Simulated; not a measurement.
# How long does HSE06 take for ReSe2?

The system is a periodic cell of composition ReSe2. A run at the HSE06 level (12 atoms, 4×4×4 k mesh) took 5.1 min, on 8 threads of an Intel Xeon Gold 6455B (Sapphire Rapids).

Cell: 12 atoms, space group P-1, edges of 6.532, 6.657 and 6.662 Å, angles of 91.9°, 105° and 118.7°, 20.09 Å³ per atom. Single points with forces, stress and bands on a path, run with an electronic-structure code. Settings: no spin polarisation.
- LDA (plane waves to 420 eV with PAW; 6×6×4 mesh): 44 s on 4 threads of an Arm Neoverse V2; gap 1.02 eV, pressure 0.0 GPa, largest force 0.001 eV/Å
- r²SCAN (plane waves to 500 eV with PAW; 6×6×4 mesh): 87 s on 4 threads of an Arm Neoverse V2; gap 1.20 eV, pressure 5.6 GPa, largest force 0.314 eV/Å
- HSE06 (plane waves to 420 eV with PAW; 4×4×4 mesh): 5.1 min on 8 threads of an Intel Xeon Gold 6455B (Sapphire Rapids); gap 1.67 eV, pressure 2.9 GPa, largest force 0.135 eV/Å
- PBE0 (plane waves to 420 eV with PAW; 4×4×4 mesh): 4.6 min on 8 threads of an Intel Xeon Gold 6455B (Sapphire Rapids); gap 2.33 eV, pressure 2.9 GPa, largest force 0.133 eV/Å

No ratio to LDA is drawn for r²SCAN, HSE06 or PBE0, since the runs differ in hardware or settings.

Starting cell: 12 atoms, space group P-1, edges of 6.644, 6.766 and 7.067 Å, angles of 91.9°, 104.4° and 118.9°, 22.09 Å³ per atom. Relaxations of cell and atoms, run with an electronic-structure code. Settings: a 6×6×4 k mesh; no spin polarisation.
- PBE (plane waves to 420 eV with PAW): 7.8 min on 4 threads of an Intel Xeon Platinum 8488C (Sapphire Rapids); relaxed volume 24.67 Å³/atom, gap 1.20 eV
- r²SCAN (plane waves to 500 eV with PAW): 5.7 min on 4 threads of an Arm Neoverse V2; relaxed volume 22.16 Å³/atom, gap 1.27 eV

No ratio is drawn from the two times, since the runs differ in hardware and settings.

The HSE06 run was launched with `dft run input.yaml --threads 8 --pin off --max-ram 20480MiB --backend cpu --events-out ev --progress --plain --runs-dir out`.

Times are wall-clock times, each measured once on a shared host, where other jobs can slow it. The program was a development build of December 2026, and later builds may differ in speed. Gaps are read on the k mesh, which can miss the band edges. Results belong to these settings; their convergence is not shown here.
